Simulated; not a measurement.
# Timings for C4H13O3SbSi: PBE, CCSD(T) and more

C4H13O3SbSi has 22 atoms, and is taken here as neutral and with spin multiplicity 1. A run at the CCSD(T)/def2-TZVPP level took 95 s, on one NVIDIA H100 GPU and 4 threads of an AMD EPYC 7R13 (Zen 3). Every run below took under five minutes.

Neighbour distances include: Sb–O 1.96 to 1.99 Å, Si–O 1.66 Å, C–O 1.41 Å, C–C 1.51 Å. Single points, computed with an electronic-structure code. Settings: def2-TZVPP; core potential. Each run used one NVIDIA H100 GPU and 4 threads of an AMD EPYC 7R13 (Zen 3).

| Method | Energy (hartree) | Dipole (D) | Wall time | Notes |
| --- | --- | --- | --- | --- |
| PBE-D4 | −915.32205 | 1.24 | 2.9 s | also forces |
| r²SCAN-D4 | −915.78733 | 1.25 | 4.2 s | also forces |
| B3LYP-D4 | −916.07136 | 1.34 | 3.8 s | also forces |
| PBE0-D4 | −915.37944 | 1.30 | 3.7 s | also forces |
| ωB97M-V | −915.70280 | 1.35 | 6.7 s | also forces |
| B2PLYP | −915.29682 | – | 4.4 s |  |
| MP2 | −913.96144 | – | 2.3 s |  |
| CCSD(T) | −914.08814 | – | 95 s |  |

No ratio to PBE-D4 is drawn for the higher levels, because of different settings or a GPU on a shared host.

Each time is the wall time of a single run on a shared host, where other jobs can slow it. Other jobs may have used the GPU too. The times of the program are those of a development build of December 2026. Unless noted, its times include a search for a lower state from other starts. The results hold for the settings shown, and need not be converged.
